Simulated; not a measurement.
# Timings for ZnO7: PBE and r²SCAN

The system is a crystal of composition ZnO7. A run at the r²SCAN level (8 atoms, 8×4×4 k mesh) needed 2.0 min, on 1 thread of an Intel Xeon at 2.7 GHz.

Starting cell: 8 atoms, space group Amm2, edges of 3.625, 5.430 and 5.430 Å, angles of 106°, 90° and 90°, 12.85 Å³ per atom. Relaxation of cell and atoms, run with an electronic-structure code. Further output: populations. Settings: plane waves to 420 eV with PAW; a 6×4×4 k mesh; spin-polarised. PBE took 11 min on 1 thread of an Intel Xeon at 2.7 GHz. Result: relaxed volume 19.33 Å³/atom, gap 0.62 eV, net moment 2.00 μB.

Another cell: 8 atoms, space group Amm2, edges of 3.616, 7.095 and 7.095 Å, angles of 101.4°, 90° and 90°, 22.31 Å³ per atom. Single point with forces, stress and populations, computed with an electronic-structure code. Settings: plane waves to 500 eV with PAW; an 8×4×4 k mesh; spin-polarised. r²SCAN took 2.0 min on 1 thread of an Intel Xeon at 2.7 GHz. Result: gap 1.20 eV, pressure −0.7 GPa, largest force 1.009 eV/Å, net moment 2.00 μB.

The forces show that the atoms are well away from equilibrium.

The r²SCAN run was launched with `dft run input.yaml --threads 1 --pin off --max-ram 2560MiB --backend cpu --events-out ev --progress --plain --runs-dir out`.

Each time is the wall time of a single run on a host shared with other jobs, which makes it rough. The program was a development build of December 2026, and later builds may differ in speed. With spin, its times can include a search for a lower state. Gaps are read on the k mesh, which can miss the band edges. Some runs may not have reached the lowest state. The results hold for the settings shown, and need not be converged.
